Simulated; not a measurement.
CH2ClFGaTe at 2 levels of theory: results, times and hardware

CH2ClFGaTe has 7 atoms, and is taken here with a charge of +1 and with spin multiplicity 1. A run at the r²SCAN-D4/def2-SVP level (114 basis functions) needed 3.6 s, on 2 threads of an Arm Neoverse V1. Every run below took under ten seconds.

Neighbour distances include: Te–Cl 2.36 Å, C–Te 2.19 Å, Ga–Cl 2.58 Å, C–F 1.35 Å. Single points, computed with an electronic-structure code. Each one ran with 2 threads of an Arm Neoverse V1.

Method     Basis                     Energy (hartree)  Wall time  Notes
r²SCAN-D4  def2-SVP (114 functions)  −2791.48189       3.6 s      no search from other starts; core potential
HF         STO-3G (66 functions)     −9038.99395       9.0 s

No ratio is drawn from the two times, since the runs differ in settings.

The r²SCAN-D4/def2-SVP run was launched with:
    dft run input.yaml --threads 2 --pin off --max-ram 4350MiB --events-out events.jsonl --progress --plain --runs-dir runs

Each time is the wall time of a single run on a shared host, where other jobs can slow it. The program was a development build of December 2026, and later builds may differ in speed. Unless noted, its times include a search for a lower state from other starts. The results hold for the settings shown, and need not be converged.
